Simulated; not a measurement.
# OsSb: results and run times by method

The system is a crystal of composition OsSb. A run at the r²SCAN level (4 atoms, 10×10×6 k mesh) took 11 s, on 2 threads of an Arm Neoverse V2. Every run below took under a minute.

Cell: 4 atoms, space group P6_3/mmc, edges of 4.273, 4.273 and 5.130 Å, angles of 90°, 90° and 120°, 20.28 Å³ per atom. Single points with forces, stress and populations, computed with an electronic-structure code. Settings: a 10×10×6 k mesh; no spin polarisation. Each one ran with 2 threads of an Arm Neoverse V2.

| Method | Basis | Gap (eV) | Pressure (GPa) | Wall time | Notes |
| --- | --- | --- | --- | --- | --- |
| LDA | PAW, 420 eV | none | −8.6 | 4.7 s |  |
| PBEsol | PAW, 420 eV | none | −5.8 | 4.3 s |  |
| r²SCAN | PAW, 500 eV | none | −3.7 | 11 s | also fields on a grid |

No ratio to LDA is drawn for r²SCAN, since the runs differ in settings.

The r²SCAN run was launched with `dft run input.yaml --threads 2 --pin off --max-ram 2662MiB --backend cpu --events-out ev --progress --plain --runs-dir out`.

Times are wall-clock times, each measured once on a shared host, where other jobs can slow it. The times of the program are those of a development build of December 2026. The results hold for the settings shown, and need not be converged.
